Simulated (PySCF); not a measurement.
# What BLYP and PBE0 cost for C6H8O3

C6H8O3 (SMILES CC1=COC=C(CO)O1) has 17 atoms, and is taken here as neutral and with spin multiplicity 1. An NMR calculation at the PBE0/pcSseg-1 level (193 basis functions) needed 22 s in PySCF, on 1 thread of an Arm Neoverse V2. Every run below took under a minute.

Neighbour distances: C–O 1.38 to 1.40 Å, C–C 1.32 to 1.50 Å, O–H 0.96 Å, C–H 1.08 to 1.10 Å. NMR calculations with field gradients, computed with PySCF 2.14.0 (with in-house routines). Settings: density fitting. Each one ran with 1 thread of an Arm Neoverse V2.

| Method | Basis | Mean C shielding (ppm) | Mean H shielding (ppm) | HOMO–LUMO gap (eV) | Wall time | Notes |
| --- | --- | --- | --- | --- | --- | --- |
| BLYP | 6-31++G** (210 functions) | 92.6 | 28.87 | 3.28 | 44 s | also a triplet excitation |
| PBE0 | pcSseg-1 (193 functions) | 82.5 | 28.67 | 5.53 | 22 s |  |

No ratio is drawn from the two times, since the runs differ in settings.

Each time is the wall time of a single run on a shared host, where other jobs can slow it. The results hold for the settings shown, and need not be converged.
